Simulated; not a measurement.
# The cost of calculations on Si17C15

The system is a supercell of composition Si17C15 with a charge of −1 per cell. A run at the HSE06 level (32 atoms, 1×1×1 shifted k mesh) needed 13 s, on 8 threads of an Intel Xeon 6975P-C (Granite Rapids), building on an earlier run.

Cell: 32 atoms, edges of 6.188, 6.188 and 10.129 Å, angles of 90°, 90° and 120°, 10.50 Å³ per atom. Single points with forces, computed with an electronic-structure code. Settings: a 1×1×1 shifted k mesh; spin-polarised; total moment held. Each one ran with 8 threads of an Intel Xeon 6975P-C (Granite Rapids).

| Method | Basis | Gap (eV) | Largest force (eV/Å) | Net moment (μB) | Wall time | Notes |
| --- | --- | --- | --- | --- | --- | --- |
| PBE | PAW (an earlier set), 550 eV | 0.54 | 0.012 | 1.00 | 1.9 s |  |
| r²SCAN | PAW (an earlier set), 500 eV | 0.99 | 0.123 | 1.00 | 3.2 s |  |
| HSE06 | PAW (an earlier set), 420 eV | – | 0.062 | – | 13 s | started from an earlier run; also populations, field gradients and analysis of states |

No ratio to PBE is drawn for r²SCAN or HSE06, since the runs differ in settings. At one k point in this cell, the results of HSE06 may be off.

The HSE06 run was launched with `dft run input.yaml --threads 8 --pin off --max-ram 18841MiB --backend cpu --events-out ev --progress --plain --runs-dir out`.

Times are wall-clock times, each measured once on a host shared with other jobs, which makes it rough. The program was a development build of December 2026, and later builds may differ in speed. With spin, its times can include a search for a lower state. Gaps lie between the cell's highest filled and lowest empty level on the k mesh. The 1×1×1 mesh is coarse, and a denser one would cost more. The results hold for the settings shown, and need not be converged.
